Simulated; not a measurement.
# AlSnH3OBr: results and run times by method

AlSnH3OBr has 7 atoms, and is taken here as neutral and with spin multiplicity 2. A run at the CCSD(T)/def2-SVP level (105 basis functions) needed 47 s, on 2 threads of an Arm Neoverse V2. Every run below took under a minute.

Neighbour distances include: Sn–Br 2.80 Å, Al–Sn 3.16 Å, Al–Br 2.44 Å, Al–O 1.70 Å. Single points, computed with an electronic-structure code. Settings: unrestricted; core potential. Each run used 2 threads of an Arm Neoverse V2.

| Method | Basis | Energy (hartree) | Correlation energy (hartree) | Dipole (D) | Wall time | Notes |
| --- | --- | --- | --- | --- | --- | --- |
| PBE0 | def2-TZVPD (223 functions) | −3107.58619 | – | 2.98 | 25 s | also forces |
| MP2 | def2-TZVPP (213 functions) | −3105.37107 | −0.90207 | – | 20 s | 19 frozen orbitals |
| CCSD(T) | def2-SVP (105 functions) | −3104.57818 | −0.61647 | – | 47 s | 19 frozen orbitals |

No ratio to PBE0/def2-TZVPD is drawn for MP2/def2-TZVPP or CCSD(T)/def2-SVP, since the runs differ in settings.

The CCSD(T)/def2-SVP run was launched with `dft run input.yaml --threads 2 --pin off --max-ram 4350MiB --events-out events.jsonl --progress --plain --runs-dir runs`.

Each time is the wall time of a single run on a host shared with other jobs, which makes it rough. The times of the program are those of a development build of December 2026. Unless noted, its times include a search for a lower state from other starts. Results belong to these settings; their convergence is not shown here.
